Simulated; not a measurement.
# The cost of calculations on C3H2LiNa

C3H2LiNa has 7 atoms, and is taken here as neutral and with spin multiplicity 1. A run at the r²SCAN-D4/def2-SVP level (76 basis functions) needed 2.0 s, on 2 threads of an Intel Xeon at 2.5 GHz (Skylake/Cascade Lake). Every run below took under ten seconds.

Neighbour distances include: Na–C 2.26 to 2.86 Å, Na–Li 2.77 Å, C–C 1.26 to 1.33 Å, Li–C 2.03 to 2.36 Å. Single points, computed with an electronic-structure code. Hardware for each run: 2 threads of an Intel Xeon at 2.5 GHz (Skylake/Cascade Lake).
- r²SCAN-D4 (def2-SVP, 76 functions; no search from other starts): 2.0 s; energy −284.91644 hartree
- HF (STO-3G, 31 functions): 0.35 s; energy −280.42371 hartree

No ratio is drawn from the two times, since the runs differ in settings.

The r²SCAN-D4/def2-SVP run was launched with `dft run input.yaml --threads 2 --pin off --max-ram 4350MiB --events-out events.jsonl --progress --plain --runs-dir runs`.

Each time is the wall time of a single run on a shared host, where other jobs can slow it. The program was a development build of December 2026, and later builds may differ in speed. Unless noted, its times include a search for a lower state from other starts. The results hold for the settings shown, and need not be converged.
